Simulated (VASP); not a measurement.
# How long does r²SCAN take for Ag15Br16?

The system is a supercell of composition Ag15Br16 with a charge of −1 per cell. A run at the r²SCAN level (31 atoms, 3×3×2 k mesh) took 3.7 min in VASP, on one NVIDIA H100 GPU and 4 MPI ranks on an AMD EPYC 7R13 (Zen 3).

Cell: 31 atoms, edges of 7.582, 7.968 and 10.992 Å, angles of 90°, 97° and 90°, 21.26 Å³ per atom. Single points with forces and stress, run with VASP 6.6.1. Settings: a 3×3×2 k mesh; no spin polarisation.

| Method | Basis | Largest force (eV/Å) | Wall time | Hardware | Notes |
| --- | --- | --- | --- | --- | --- |
| PBE | PAW (Ag, Br), 520 eV | 0.027 | 16 min | 1 MPI rank, AMD EPYC (Zen 5) | also fields on a grid |
| r²SCAN | PAW (Ag, Br), 440 eV | 0.079 | 3.7 min | 1 × NVIDIA H100 + 4 MPI ranks, AMD EPYC 7R13 (Zen 3) | also field gradients |

No cost ratio is given, since the runs differ in hardware and settings. The time of r²SCAN includes a first step with PBE, which took 92 s.

Each step of the r²SCAN run was launched with `mpirun -np 4 vasp_std > vasp.out`.

Times are wall-clock times, each measured once on a shared host, where other jobs can slow it. Other jobs may have used the GPU too. The results hold for the settings shown, and need not be converged.
